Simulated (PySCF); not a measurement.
# What LDA and M06-2X cost for C5H7O2

C5H7O2 (SMILES O=CC1C[CH]CO1) has 14 atoms, and is taken here as neutral and with spin multiplicity 2. A run at the M06-2X/def2-TZVP level (259 basis functions) took 77 s in PySCF, on 1 thread of an Arm Neoverse V1. Every run below took under five minutes.

Neighbour distances: C–O 1.20 to 1.42 Å, C–C 1.49 to 1.53 Å, C–H 1.09 to 1.12 Å. Single points, computed with PySCF 2.14.0 (with in-house routines). Settings: unrestricted; density fitting. Hardware for each run: 1 thread of an Arm Neoverse V1.

| Method | Basis | Energy (hartree) | Dipole (D) | Wall time |
| --- | --- | --- | --- | --- |
| LDA | aug-cc-pVDZ (224 functions) | −342.27270 | 1.97 | 29 s |
| M06-2X | def2-TZVP (259 functions) | −345.09009 | 2.00 | 77 s |

No ratio is drawn from the two times, since the runs differ in settings.

Times are wall-clock times, each measured once on a host shared with other jobs, which makes it rough. The results hold for the settings shown, and need not be converged.
